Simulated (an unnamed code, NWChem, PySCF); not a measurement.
# HfHSF3: results and run times by method

HfHSF3 has 6 atoms, and is taken here as neutral and with spin multiplicity 1. A run at the CCSD(T)/def2-TZVPP level (205 basis functions) finished in 62 s in the unnamed code, on 8 threads of an Arm Neoverse V2.

Neighbour distances: Hf–S 2.44 Å, Hf–F 1.89 to 1.90 Å, S–H 1.35 Å. The geometry need not be a minimum. Single points, run with the unnamed code. Settings: core potential. Each one ran with 8 threads of an Arm Neoverse V2.

| Method | Basis | Energy (hartree) | Correlation energy (hartree) | HOMO–LUMO gap (eV) | Wall time | Notes |
| --- | --- | --- | --- | --- | --- | --- |
| LDA | def2-TZVPP (205 functions) | −743.42911 | – | – | 0.55 s |  |
| PBE-D4 | def2-TZVPP (205 functions) | −746.38765 | – | – | 0.85 s |  |
| B97M-V | def2-TZVPP (205 functions) | −746.61267 | – | – | 3.5 s |  |
| r²SCAN-D4 | def2-TZVPP (205 functions) | −746.69377 | – | – | 1.9 s |  |
| B3LYP-D4 | def2-TZVPP (205 functions) | −746.85606 | – | – | 1.1 s |  |
| PBE0-D4 | def2-TZVPP (205 functions) | −746.37712 | – | 6.80 | 1.1 s |  |
| ωB97M-V | def2-TZVPP (205 functions) | −746.64305 | – | – | 3.8 s |  |
| B2PLYP | def2-TZVPP (205 functions) | −746.43193 | – | – | 2.1 s | 8 frozen orbitals |
| MP2 | def2-QZVPP (352 functions) | −745.79263 | −1.38413 | – | 4.7 s | 8 frozen orbitals |
| RPA@PBE | def2-TZVPP (205 functions) | −746.17069 | −1.87659 | – | 2.2 s | 8 frozen orbitals |
| CCSD(T) | def2-TZVPP (205 functions) | −745.68146 | −1.29917 | – | 62 s | 8 frozen orbitals |

At the same numerical settings on the same kind of machine, B2PLYP/def2-TZVPP took about 0.60 times as long as B97M-V/def2-TZVPP, RPA@PBE/def2-TZVPP about 0.63 times and CCSD(T)/def2-TZVPP about 18 times. A ratio under one can come from fewer iterations or a quieter host. No ratio to B97M-V/def2-TZVPP is drawn for MP2/def2-QZVPP, since the runs differ in settings.

Neighbour distances: Hf–S 2.44 Å, Hf–F 1.89 to 1.90 Å, S–H 1.35 Å. Single points, computed with PySCF 2.14.0. Settings: density fitting; core potential. Each one ran with 2 threads of an Arm Neoverse V1.

| Method | Basis | Energy (hartree) | Correlation energy (hartree) | HOMO–LUMO gap (eV) | Dipole (D) | Notes |
| --- | --- | --- | --- | --- | --- | --- |
| PBE-D4 | def2-TZVPP (205 functions) | −746.38772 | – | 4.67 | 0.61 |  |
| r²SCAN-D4 | def2-TZVPP (205 functions) | −746.69389 | – | 5.19 | 0.63 |  |
| B3LYP-D4 | def2-TZVPP (205 functions) | −746.85612 | – | 6.29 | 0.64 |  |
| PBE-QIDH | def2-TZVPP (205 functions) | −746.17433 | – | – | – | 8 frozen orbitals |
| MP2 | def2-TZVPP (205 functions) | −745.62837 | −1.24615 | – | – | 8 frozen orbitals |
| CCSD(T) | def2-SVP (97 functions) | −744.78959 | −0.94889 | – | – | 8 frozen orbitals |

Neighbour distances: Hf–S 2.44 Å, Hf–F 1.89 to 1.90 Å, S–H 1.35 Å. Single points with forces, computed with NWChem 7.3.0. Settings: def2-SVP (97 functions); core potential. Each one ran with 1 thread of an Intel Xeon 6975P-C (Granite Rapids).

| Method | Energy (hartree) | HOMO–LUMO gap (eV) | Dipole (D) |
| --- | --- | --- | --- |
| TPSS | −746.33888 | – | 0.77 |
| HF | −743.84100 | 12.55 | 0.83 |
| PBE0 | −745.84772 | – | 0.83 |

The CCSD(T)/def2-TZVPP run was launched with `dft run in.yaml --threads 8 --pin off --events-out ev --progress --plain --max-ram 19148MiB`.

Times are wall-clock times, each measured once on a host shared with other jobs, which makes it rough. The unnamed code was a development build of December 2026, and later builds may differ in speed. Unless noted, its times include a search for a lower state from other starts. Results belong to these settings; their convergence is not shown here.
